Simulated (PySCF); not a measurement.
# The cost of calculations on C6H5ClO2S

C6H5ClO2S (SMILES O=S(=O)(Cl)c1ccccc1) has 15 atoms, and is taken here as neutral and with spin multiplicity 1. An NMR calculation at the B3LYP/pcSseg-1 level (209 basis functions) took 36 s in PySCF, on 1 thread of an Arm Neoverse V1.

Neighbour distances include: S–Cl 2.10 Å, S–O 1.45 Å, C–S 1.77 Å, C–C 1.39 to 1.40 Å. NMR calculations, computed with PySCF 2.14.0 (with in-house routines). Settings: pcSseg-1 (209 functions); density fitting. Hardware for each run: 1 thread of an Arm Neoverse V1.

| Method | Mean C shielding (ppm) | Mean H shielding (ppm) | HOMO–LUMO gap (eV) | Wall time | Notes |
| --- | --- | --- | --- | --- | --- |
| B3LYP | 40.5 | 23.63 | 5.66 | 36 s |  |
| WP04 | 33.5 | 23.77 | 4.59 | 32 s | continuum solvent, chloroform |
| ωB97X-D | 44.7 | 23.26 | 9.28 | 44 s | continuum solvent, chloroform |

No ratio to B3LYP is drawn for WP04 or ωB97X-D, since the runs differ in settings.

Each time is the wall time of a single run on a host shared with other jobs, which makes it rough. The results hold for the settings shown, and need not be converged.
